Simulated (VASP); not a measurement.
# What PBE and r²SCAN cost for PtSb2

The system is a crystal of composition PtSb2. A relaxation of cell and atoms at the r²SCAN level (3 atoms, 6×6×6 k mesh) finished in 7.9 min in VASP, with 1 MPI rank on an Intel Xeon Platinum 8259CL (Cascade Lake). Every run below took under ten minutes.

Starting cell: 3 atoms, space group Fm-3m, edges of 4.539 Å, angles of 60°, 22.04 Å³ per atom. Relaxations of cell and atoms, run with VASP 6.6.1. Settings: plane waves to 600 eV with PAW (Pt, Sb); a 6×6×6 k mesh; no spin polarisation.

| Method | Relaxed volume (Å³/atom) | Gap (eV) | Wall time | Hardware |
| --- | --- | --- | --- | --- |
| PBE | 24.42 | none | 36 s | 1 MPI rank, Intel Xeon 6975P-C (Granite Rapids) |
| r²SCAN | 23.91 | none | 7.9 min | 1 MPI rank, Intel Xeon Platinum 8259CL (Cascade Lake) |

No cost ratio is given, since the runs differ in hardware and settings. The cell relaxes to 23.91 Å³ per atom with r²SCAN, against 24.42 with PBE. The time of r²SCAN includes a first step with PBE, which took 24 s.

Each step of the r²SCAN run was launched with `mpirun -np 1 vasp_std > vasp.out`.

Times are wall-clock times, each measured once on a host shared with other jobs, which makes it rough. Results belong to these settings; their convergence is not shown here.
